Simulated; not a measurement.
# What PBE and RPA@PBE cost for C7H19NO3Ti

C7H19NO3Ti has 31 atoms, and is taken here as neutral and with spin multiplicity 1. A run at the RPA@PBE/def2-SVP level (280 basis functions) finished in 23 s, on 4 threads of an Arm Neoverse V1, building on an earlier run.

Neighbour distances include: Ti–O 1.80 Å, Ti–N 1.90 Å, Ti–C 2.84 Å, C–O 1.39 Å. Single points, run with an electronic-structure code. Settings: no search from other starts. Each run used 4 threads of an Arm Neoverse V1.

| Method | Basis | Energy (hartree) | Correlation energy (hartree) | HOMO–LUMO gap (eV) | Wall time | Notes |
| --- | --- | --- | --- | --- | --- | --- |
| PBE-D4 | def2-SVP (280 functions) | −1406.84711 | – | 3.28 | 8.5 s | started from an earlier run |
| r²SCAN-D4 | def2-TZVP (500 functions) | −1408.13297 | – | 3.59 | 30 s | started from an earlier run |
| HF | 6-31G (164 functions) | −1403.43469 | – | 12.07 | 3.9 s |  |
| B3LYP-D4 | 6-31G (164 functions) | −1408.10933 | – | 4.97 | 7.5 s |  |
| PBE0-D4 | def2-SVP (280 functions) | −1406.89739 | – | 5.45 | 16 s | started from an earlier run |
| B2PLYP | STO-3G (92 functions) | −1391.37849 | – | – | 38 s | 16 frozen orbitals; also forces |
| MP2 | def2-SVP (280 functions) | −1405.24933 | −2.06323 | – | 16 s | 16 frozen orbitals; started from an earlier run |
| RPA@PBE | def2-SVP (280 functions) | −1406.33053 | −3.30643 | – | 23 s | 16 frozen orbitals; started from an earlier run |

On like hardware and at like settings, B3LYP-D4/6-31G took about 1.9 times as long as HF/6-31G. No ratio to HF/6-31G is drawn for the other higher levels, since the runs differ in settings.

The RPA@PBE/def2-SVP run was launched with `dft run in.yaml --threads 4 --pin off --events-out ev --progress --plain --max-ram 6963MiB`.

Each time is the wall time of a single run on a shared host, where other jobs can slow it. The times of the program are those of a development build of December 2026. Results belong to these settings; their convergence is not shown here.
